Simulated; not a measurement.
# CsAl2: results and run times by method

The system is a crystal of composition CsAl2. A relaxation of cell and atoms at the r²SCAN level (6 atoms, 4×4×4 k mesh) needed 14 s, on 1 thread of an Intel Xeon 6975P-C (Granite Rapids). Every run below took under a minute.

Starting cell: 6 atoms, space group Fd-3m, edges of 5.995 Å, angles of 60°, 25.40 Å³ per atom. Relaxations of cell and atoms, computed with an electronic-structure code. Settings: a 4×4×4 k mesh; no spin polarisation.

| Method | Basis | Relaxed volume (Å³/atom) | Gap (eV) | Wall time | Hardware |
| --- | --- | --- | --- | --- | --- |
| PBE | PAW, 420 eV | 29.15 | none | 9.9 s | 1 thread, Arm Neoverse V1 |
| r²SCAN | PAW, 500 eV | 29.34 | none | 14 s | 1 thread, Intel Xeon 6975P-C (Granite Rapids) |

No ratio is drawn from the two times, since the runs differ in hardware and settings.

The r²SCAN run was launched with `dft run input.yaml --threads 1 --pin off --max-ram 2560MiB --backend cpu --events-out ev --progress --plain --runs-dir out`.

Each time is the wall time of a single run on a host shared with other jobs, which makes it rough. The times of the program are those of a development build of December 2026. The results hold for the settings shown, and need not be converged.
